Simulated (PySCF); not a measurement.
# How long does PBE0 take for C6H13GeNO?

C6H13GeNO (SMILES O=C[NH][GeH]1[CH2]CCC[CH2]1) has 22 atoms, and is taken here as neutral and with spin multiplicity 1. An NMR calculation at the PBE0/pcSseg-1 level (242 basis functions) needed 63 s in PySCF, on 1 thread of an Arm Neoverse V1. Every run below took under five minutes.

Neighbour distances include: Ge–N 1.88 Å, Ge–C 1.95 Å, C–O 1.21 Å, C–N 1.35 Å. NMR calculations, run with PySCF 2.14.0 (with in-house routines). Settings: pcSseg-1 (242 functions); density fitting. Each one ran with 1 thread of an Arm Neoverse V1.
- KT2: 87 s; mean C shielding 136.5 ppm, mean H shielding 28.68 ppm, HOMO–LUMO gap 5.48 eV
- PBE0 (continuum solvent, chloroform): 63 s; mean C shielding 137.6 ppm, mean H shielding 28.81 ppm, HOMO–LUMO gap 7.95 eV

No ratio is drawn from the two times, since the runs differ in settings.

Times are wall-clock times, each measured once on a shared host, where other jobs can slow it. The results hold for the settings shown, and need not be converged.
